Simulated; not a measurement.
# What PBE and CCSD(T) cost for AlSi3

AlSi3 has 4 atoms, and is taken here with a charge of +1 and with spin multiplicity 1. A run at the CCSD(T)/def2-TZVPP level (168 basis functions) needed 12 s, on 4 threads of an Arm Neoverse V1, building on an earlier run.

Neighbour distances: Si–Si 2.23 to 2.43 Å, Al–Si 2.33 to 2.66 Å. Single points, run with an electronic-structure code. Settings: no search from other starts; started from an earlier run. Hardware for each run: 4 threads of an Arm Neoverse V1.

| Method | Basis | Energy (hartree) | Correlation energy (hartree) | HOMO–LUMO gap (eV) | Wall time | Notes |
| --- | --- | --- | --- | --- | --- | --- |
| PBE-D4 | def2-TZVP (148 functions) | −1110.00390 | – | 0.15 | 1.6 s | also forces |
| r²SCAN-D4 | def2-TZVP (148 functions) | −1110.44217 | – | 0.26 | 3.2 s |  |
| PBE0-D4 | def2-TZVP (148 functions) | −1110.08175 | – | 1.58 | 2.2 s |  |
| r²SCANh-D4 | def2-TZVP (148 functions) | −1110.43094 | – | 0.80 | 4.2 s |  |
| B2PLYP | def2-TZVP (148 functions) | −1110.07501 | – | – | 3.3 s | 20 frozen orbitals |
| CCSD(T) | def2-TZVPP (168 functions) | −1108.77279 | −0.42630 | – | 12 s | 20 frozen orbitals |

No ratio to PBE-D4/def2-TZVP is drawn for the higher levels, since the runs differ in settings. The T1 diagnostic reaches 0.049, so coupled cluster is less dependable here than usual.

The CCSD(T)/def2-TZVPP run was launched with `dft run in.yaml --threads 4 --pin off --events-out ev --progress --plain --max-ram 3916MiB`.

Each time is the wall time of a single run on a host shared with other jobs, which makes it rough. The times of the program are those of a development build of December 2026. Results belong to these settings; their convergence is not shown here.
